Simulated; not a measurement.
# What PBE and r²SCAN cost for Gd2Mo2C3

The system is a crystal of composition Gd2Mo2C3. A relaxation of cell and atoms at the r²SCAN level (7 atoms, 10×10×6 k mesh) took 4.3 min, on 8 threads of an Arm Neoverse V2. Every run below took under five minutes.

Starting cell: 7 atoms, space group C2/m, edges of 6.188, 6.188 and 5.775 Å, angles of 112.2°, 112.2° and 31.6°, 15.22 Å³ per atom. Relaxations of cell and atoms, computed with an electronic-structure code. Further output: populations. Settings: a 10×10×6 k mesh; spin-polarised.

| Method | Basis | Relaxed volume (Å³/atom) | Gap (eV) | Net moment (μB) | Wall time | Hardware |
| --- | --- | --- | --- | --- | --- | --- |
| PBE | PAW, 420 eV | 15.15 | none | 14.00 | 1.8 min | 4 threads, Intel Xeon Platinum 8559C (Emerald Rapids) |
| PBEsol | PAW, 420 eV | 14.66 | none | 14.01 | 4.4 min | 8 threads, Arm Neoverse N1 |
| r²SCAN | PAW, 500 eV | 15.11 | none | 14.09 | 4.3 min | 8 threads, Arm Neoverse V2 |

No ratio to PBE is drawn for r²SCAN, since the runs differ in hardware and settings.

The r²SCAN run was launched with `dft run input.yaml --threads 8 --pin off --max-ram 14336MiB --backend cpu --events-out ev --progress --plain --runs-dir out`.

Each time is the wall time of a single run on a host shared with other jobs, which makes it rough. The times of the program are those of a development build of December 2026. With spin, its times can include a search for a lower state. Some runs may not have reached the lowest state. The results hold for the settings shown, and need not be converged.
